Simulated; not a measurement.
Al3: results and run times by method

Al3 has 3 atoms, and is taken here with a charge of +1 and with spin multiplicity 1. A run at the CCSD(T)/def2-TZVPP level (126 basis functions) took 4.1 s, on 2 threads of an Arm Neoverse V2, building on an earlier run. Every run below took under a minute.

Neighbour distances: Al–Al 2.54 Å. Single points, run with an electronic-structure code. Settings: no search from other starts. Each one ran with 2 threads of an Arm Neoverse V2.

Method     Basis                       Energy (hartree)  Correlation energy (hartree)  HOMO–LUMO gap (eV)  Wall time  Notes
PBE-D4     def2-TZVP (111 functions)   −726.59028        –                             0.05                1.2 s      started from an earlier run; also forces
revPBE-D4  def2-TZVP (111 functions)   −726.84275        –                             0.07                1.0 s      started from an earlier run
r²SCAN-D4  def2-TZVP (111 functions)   −726.89071        –                             0.19                2.6 s      started from an earlier run
HF         STO-3G (27 functions)       −716.73937        –                             6.75                0.10 s
HSE06-D4   def2-TZVP (111 functions)   −726.62521        –                             0.70                1.2 s      started from an earlier run
ωB97M-V    def2-TZVP (111 functions)   −726.93547        –                             4.83                11 s       started from an earlier run
ωB97X-V    def2-TZVP (111 functions)   −726.82874        –                             5.12                9.0 s      started from an earlier run
MP2        def2-TZVP (111 functions)   −725.62669        −0.18500                      –                   1.9 s      15 frozen orbitals; started from an earlier run
RPA@PBE    def2-TZVP (111 functions)   −725.76493        −0.35319                      –                   2.8 s      15 frozen orbitals; started from an earlier run
CCSD(T)    def2-TZVPP (126 functions)  −725.66669        −0.22484                      –                   4.1 s      15 frozen orbitals; started from an earlier run

No ratio to PBE-D4/def2-TZVP is drawn for the higher levels, since the runs differ in settings.

The CCSD(T)/def2-TZVPP run was launched with:
    dft run in.yaml --threads 2 --pin off --events-out ev --progress --plain --max-ram 4352MiB

Times are wall-clock times, each measured once on a host shared with other jobs, which makes it rough. The times of the program are those of a development build of December 2026. Results belong to these settings; their convergence is not shown here.
